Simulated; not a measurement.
Timings for LiBSiHF: r²SCAN, CCSD(T) and more

LiBSiHF has 5 atoms, and is taken here as neutral and with spin multiplicity 1. A run at the CCSD(T)/def2-TZVPP level (137 basis functions) finished in 55 s, on 1 thread of an AMD EPYC (Zen 3).

Neighbour distances include: B–Si 1.88 Å, Li–Si 2.47 Å, B–F 1.49 Å, Li–F 1.90 Å. Single points, run with an electronic-structure code. Each one ran with 1 thread of an AMD EPYC (Zen 3).

Method     Basis                    Energy (hartree)  Wall time  Notes
r²SCAN-D4  def2-SVP (60 functions)  −421.99122        3.3 s      no search from other starts
HF         STO-3G (25 functions)    −415.91811        0.45 s

No cost ratio is given, since the runs differ in settings.

Another geometry was used too. Neighbour distances include: B–Si 1.91 Å, Li–Si 2.74 Å, B–F 1.44 Å, Li–F 1.82 Å. Single point, computed with an electronic-structure code. Settings: def2-TZVPP (137 functions). CCSD(T) (7 frozen orbitals) took 55 s on 1 thread of an AMD EPYC (Zen 3). Result: energy −421.66508 hartree, correlation energy −0.54311 hartree.

The CCSD(T)/def2-TZVPP run was launched with:
    dft run input.yaml --threads 1 --pin off --max-ram 2610MiB --events-out events.jsonl --progress --plain --runs-dir runs

Times are wall-clock times, each measured once on a host shared with other jobs, which makes it rough. The times of the program are those of a development build of December 2026. Unless noted, its times include a search for a lower state from other starts. The results hold for the settings shown, and need not be converged.
